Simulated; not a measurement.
# How long does HSE06 take for Ga15N15Cl?

The system is a supercell of composition Ga15N15Cl with a charge of +1 per cell. A run at the HSE06 level (31 atoms, 1×1×1 shifted k mesh) took 69 s, on 8 threads of an Intel Xeon 6975P-C (Granite Rapids), building on an earlier run. Every run below took under five minutes.

Cell: 31 atoms, edges of 6.437, 6.437 and 10.487 Å, angles of 90°, 90° and 120°, 12.14 Å³ per atom. Single points with forces, run with an electronic-structure code. Settings: a 1×1×1 shifted k mesh; spin-polarised; total moment held. Each one ran with 8 threads of an Intel Xeon 6975P-C (Granite Rapids).
- LDA (plane waves to 420 eV with PAW (an earlier set)): 4.3 s; gap 0.60 eV, largest force 0.268 eV/Å, net moment 2.00 μB
- PBE (plane waves to 550 eV with PAW (an earlier set)): 6.0 s; gap 0.85 eV, largest force 0.031 eV/Å, net moment 2.00 μB
- r²SCAN (plane waves to 500 eV with PAW (an earlier set)): 9.6 s; gap 1.28 eV, largest force 0.236 eV/Å, net moment 2.00 μB
- HSE06 (plane waves to 420 eV with PAW (an earlier set); started from an earlier run; also populations, field gradients and analysis of states): 69 s; gap 2.10 eV, largest force 0.374 eV/Å, net moment 2.00 μB

No ratio to PBE is drawn for r²SCAN or HSE06, since the runs differ in settings. From LDA to HSE06 the gap goes from 0.60 to 2.10 eV. At one k point in this cell, the results of HSE06 may be off.

The HSE06 run was launched with `dft run input.yaml --threads 8 --pin off --max-ram 18841MiB --backend cpu --events-out ev --progress --plain --runs-dir out`.

Times are wall-clock times, each measured once on a host shared with other jobs, which makes it rough. The times of the program are those of a development build of December 2026. With spin, its times can include a search for a lower state. Gaps lie between the cell's highest filled and lowest empty level on the k mesh. The 1×1×1 mesh is coarse, and a denser one would cost more. Results belong to these settings; their convergence is not shown here.
